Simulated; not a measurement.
# What r²SCAN and CCSD(T) cost for C4H9ClGeO

C4H9ClGeO (SMILES C[C](C)(C=O)[GeH2][Cl]) has 16 atoms, and is taken here as neutral and with spin multiplicity 1. A run at the CCSD(T)/def2-SVP level (165 basis functions) took 74 s, on 4 threads of an Arm Neoverse V1.

Neighbour distances include: Ge–Cl 2.19 Å, Ge–C 2.02 Å, C–O 1.22 Å, C–C 1.51 to 1.54 Å. Single points, run with an electronic-structure code. Hardware for each run: 4 threads of an Arm Neoverse V1.

| Method | Basis | Energy (hartree) | Correlation energy (hartree) | Wall time | Notes |
| --- | --- | --- | --- | --- | --- |
| MP2 | def2-TZVPP (371 functions) | −2767.93932 | −1.36349 | 15 s | 19 frozen orbitals |
| CCSD(T) | def2-SVP (165 functions) | −2767.09956 | −1.20699 | 74 s | 19 frozen orbitals |

No ratio is drawn from the two times, since the runs differ in settings.

Another geometry was used too. Neighbour distances include: Ge–Cl 2.11 Å, Ge–C 2.05 Å, C–O 1.20 Å, C–C 1.49 to 1.53 Å. Single point, run with an electronic-structure code. Settings: def2-SVP (165 functions); no search from other starts. r²SCAN-D4 took 2.9 s on 4 threads of an Arm Neoverse V1. Result: energy −2769.55693 hartree.

The CCSD(T)/def2-SVP run was launched with `dft run input.yaml --threads 4 --pin off --max-ram 7830MiB --events-out events.jsonl --progress --plain --runs-dir runs`.

Each time is the wall time of a single run on a host shared with other jobs, which makes it rough. The times of the program are those of a development build of December 2026. Unless noted, its times include a search for a lower state from other starts. Results belong to these settings; their convergence is not shown here.
